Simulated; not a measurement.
# What PBE and CCSD(T) cost for C2H3SSi

C2H3SSi has 7 atoms, and is taken here with a charge of −1 and with spin multiplicity 1. A run at the CCSD(T)/def2-TZVPPD level (224 basis functions) needed 48 s, on 2 threads of an Intel Xeon 6975P-C (Granite Rapids). Every run below took under a minute.

Neighbour distances include: C–S 1.80 to 1.94 Å, Si–C 1.88 Å, C–C 1.29 Å, Si–H 1.53 to 1.54 Å. Single points, run with an electronic-structure code. Settings: def2-TZVPPD (224 functions). Each one ran with 2 threads of an Intel Xeon 6975P-C (Granite Rapids).
- PBE-D4: 2.4 s; energy −765.27586 hartree
- r²SCAN-D4: 4.3 s; energy −765.58434 hartree
- B3LYP-D4: 3.4 s; energy −765.73819 hartree
- PBE0-D4: 3.7 s; energy −765.33239 hartree, HOMO–LUMO gap 3.87 eV
- ωB97M-V: 8.5 s; energy −765.60802 hartree
- CCSD(T) (12 frozen orbitals): 48 s; energy −764.58997 hartree, correlation energy −0.69672 hartree

With matching settings and hardware, r²SCAN-D4 took about 1.8 times as long as PBE-D4, ωB97M-V about 3.6 times and CCSD(T) about 20 times.

The CCSD(T) run was launched with `dft run in.yaml --threads 2 --pin off --events-out ev --progress --plain --max-ram 4352MiB`.

Each time is the wall time of a single run on a host shared with other jobs, which makes it rough. The program was a development build of December 2026, and later builds may differ in speed. Unless noted, its times include a search for a lower state from other starts. The results hold for the settings shown, and need not be converged.
